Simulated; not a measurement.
# SiNH2Cl2F: results and run times by method

SiNH2Cl2F (SMILES N[Si](F)(Cl)Cl) has 7 atoms, and is taken here as neutral and with spin multiplicity 1. A run at the CCSD(T)/cc-pVDZ level (92 basis functions) took 25 s, on 1 thread of an Arm Neoverse V1. Every run below took under a minute.

Neighbour distances: Si–Cl 2.03 Å, Si–F 1.58 Å, Si–N 1.68 Å, N–H 1.01 Å. Single points, computed with an electronic-structure code. Settings: cc-pVDZ (92 functions). Each one ran with 1 thread of an Arm Neoverse V1.

| Method | Energy (hartree) | Correlation energy (hartree) | HOMO–LUMO gap (eV) | Wall time | Notes |
| --- | --- | --- | --- | --- | --- |
| BLYP | −1365.83908 | – | 6.43 | 8.7 s |  |
| PBE | −1365.19968 | – | 6.53 | 8.7 s |  |
| r²SCAN | −1365.74012 | – | 7.41 | 19 s |  |
| HF | −1363.19789 | – | 16.51 | 4.2 s |  |
| B3LYP | −1365.93251 | – | 8.51 | 11 s |  |
| CAM-B3LYP | −1365.87620 | – | 11.63 | 12 s |  |
| PBE0 | −1365.31436 | – | 9.14 | 10 s |  |
| MP2 | −1363.90986 | −0.71197 | – | 5.1 s | 17 frozen orbitals |
| CCSD(T) | −1363.96125 | −0.76336 | – | 25 s | 17 frozen orbitals |

At the same numerical settings on the same kind of machine, r²SCAN took about 2.2 times as long as PBE, and PBE0 about 1.2 times. No ratio to PBE is drawn for MP2 or CCSD(T), because of different settings or possibly different loads on the hosts. MP2 gives 93 % of the correlation energy of CCSD(T).

The CCSD(T) run was launched with `dft run job.yaml --threads 1 --pin off --max-ram 2610MiB --events-out events.jsonl --progress --plain --runs-dir runs`.

Times are wall-clock times, each measured once on a host shared with other jobs, which makes it rough. The program was a development build of December 2026, and later builds may differ in speed. Unless noted, its times include a search for a lower state from other starts. Results belong to these settings; their convergence is not shown here.
